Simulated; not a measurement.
# C3H8Cl3NSn: results and run times by method

C3H8Cl3NSn has 16 atoms, and is taken here with a charge of +1 and with spin multiplicity 2. A run at the CCSD(T)/def2-TZVPP level (412 basis functions) took 4.0 min, on one NVIDIA H100 GPU and 4 threads of an AMD EPYC 7R13 (Zen 3). Every run below took under five minutes.

Neighbour distances include: Sn–Cl 2.30 to 2.31 Å, Sn–N 1.99 Å, C–N 1.47 Å, C–C 1.52 Å. Single points, run with an electronic-structure code. Settings: unrestricted; core potential. Hardware for each run: one NVIDIA H100 GPU and 4 threads of an AMD EPYC 7R13 (Zen 3).

| Method | Basis | Energy (hartree) | Correlation energy (hartree) | Wall time | Notes |
| --- | --- | --- | --- | --- | --- |
| PBE-D4 | def2-TZVPP (412 functions) | −1767.93088 | – | 8.0 s |  |
| r²SCAN-D4 | def2-TZVPP (412 functions) | −1768.60732 | – | 6.5 s |  |
| B3LYP-D4 | def2-TZVPP (412 functions) | −1768.85262 | – | 6.0 s |  |
| PBE0-D4 | def2-TZVPP (412 functions) | −1768.06766 | – | 3.6 s |  |
| ωB97M-V | def2-TZVPP (412 functions) | −1768.50549 | – | 4.6 s |  |
| B2PLYP | def2-TZVPP (412 functions) | −1767.94880 | – | 4.4 s | 23 frozen orbitals |
| MP2 | def2-QZVPP (760 functions) | −1766.44917 | −1.88103 | 17 s | 23 frozen orbitals |
| CCSD(T) | def2-TZVPP (412 functions) | −1766.23246 | −1.71422 | 4.0 min | 23 frozen orbitals |

No ratio to PBE-D4/def2-TZVPP is drawn for the higher levels, because of different settings or searches for a lower state.

The CCSD(T)/def2-TZVPP run was launched with `dft run in.yaml --threads 4 --pin off --events-out ev --progress --plain --max-ram 41984MiB --backend cuda --devices 0, --max-vram 37GiB`.

Times are wall-clock times, each measured once on a host shared with other jobs, which makes it rough. Other jobs may have used the GPU too. The times of the program are those of a development build of December 2026. Unless noted, its times include a search for a lower state from other starts. Results belong to these settings; their convergence is not shown here.
